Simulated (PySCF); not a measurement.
# The cost of calculations on C8H12

C8H12 (SMILES C=CC12CCC(C1)C2) has 20 atoms, and is taken here as neutral and with spin multiplicity 1. An NMR calculation at the PBE0/pcSseg-1 level (196 basis functions) took 38 s in PySCF, on 1 thread of an AMD EPYC 7B13 (Zen 3).

Neighbour distances: C–C 1.32 to 1.55 Å, C–H 1.08 to 1.09 Å. NMR calculations, computed with PySCF 2.14.0 (with in-house routines). Settings: pcSseg-1 (196 functions); density fitting. Hardware for each run: 1 thread of an AMD EPYC 7B13 (Zen 3).

| Method | Mean C shielding (ppm) | Mean H shielding (ppm) | HOMO–LUMO gap (eV) | Wall time | Notes |
| --- | --- | --- | --- | --- | --- |
| PBE0 | 122.2 | 29.12 | 7.68 | 38 s | also field gradients and fields on a grid |
| ωB97X | 126.0 | 29.25 | 12.25 | 36 s |  |

No ratio is drawn from the two times, since the runs differ in settings.

Each time is the wall time of a single run on a shared host, where other jobs can slow it. The results hold for the settings shown, and need not be converged.
